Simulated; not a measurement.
# C8H18O2Sn: results and run times by method

C8H18O2Sn has 29 atoms, and is taken here with a charge of +1 and with spin multiplicity 2. A run at the PBE0-D4/def2-SVP level (256 basis functions) needed 23 s, on 4 threads of an Arm Neoverse V1. Every run below took under a minute.

Neighbour distances include: Sn–O 2.15 Å, Sn–C 2.18 to 2.19 Å, C–O 1.24 to 1.31 Å, C–C 1.51 to 1.53 Å. Single points, run with an electronic-structure code. Settings: def2-SVP (256 functions); unrestricted; no search from other starts; core potential. Hardware for each run: 4 threads of an Arm Neoverse V1.

| Method | Energy (hartree) | Wall time | Notes |
| --- | --- | --- | --- |
| PBE-D4 | −679.25848 | 13 s | started from an earlier run |
| revPBE-D4 | −679.81376 | 12 s | started from an earlier run |
| PBE0-D4 | −679.30232 | 23 s |  |

No ratio to PBE-D4 is drawn for PBE0-D4, since the runs differ in settings.

The PBE0-D4 run was launched with `dft run in.yaml --threads 4 --pin off --events-out ev --progress --plain --max-ram 6963MiB`.

Times are wall-clock times, each measured once on a host shared with other jobs, which makes it rough. The times of the program are those of a development build of December 2026. Results belong to these settings; their convergence is not shown here.
